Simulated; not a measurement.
# BSi2 at 3 levels of theory: results, times and hardware

BSi2 has 3 atoms, and is taken here with a charge of −1 and with spin multiplicity 3, which need not be its ground state. A run at the PBE0-D4/def2-TZVPD level (123 basis functions) took 1.4 s, on 4 threads of an Arm Neoverse V1. Every run below took under ten seconds.

Neighbour distances: Si–Si 2.39 Å, B–Si 1.84 Å. Single points, computed with an electronic-structure code. Settings: def2-TZVPD (123 functions); unrestricted; no search from other starts. Hardware for each run: 4 threads of an Arm Neoverse V1.

| Method | Energy (hartree) | Wall time | Notes |
| --- | --- | --- | --- |
| PBE-D4 | −603.42742 | 1.1 s | started from an earlier run |
| r²SCAN-D4 | −603.68247 | 2.8 s | started from an earlier run |
| PBE0-D4 | −603.47325 | 1.4 s |  |

No ratio to PBE-D4 is drawn for r²SCAN-D4 or PBE0-D4, because of different settings or a start from an earlier run. The highest filled level lies above zero in at least one run, where the extra charge is then held only by the finite basis.

The PBE0-D4 run was launched with `dft run in.yaml --threads 4 --pin off --events-out ev --progress --plain --max-ram 3916MiB`.

Times are wall-clock times, each measured once on a host shared with other jobs, which makes it rough. The program was a development build of December 2026, and later builds may differ in speed. The results hold for the settings shown, and need not be converged.
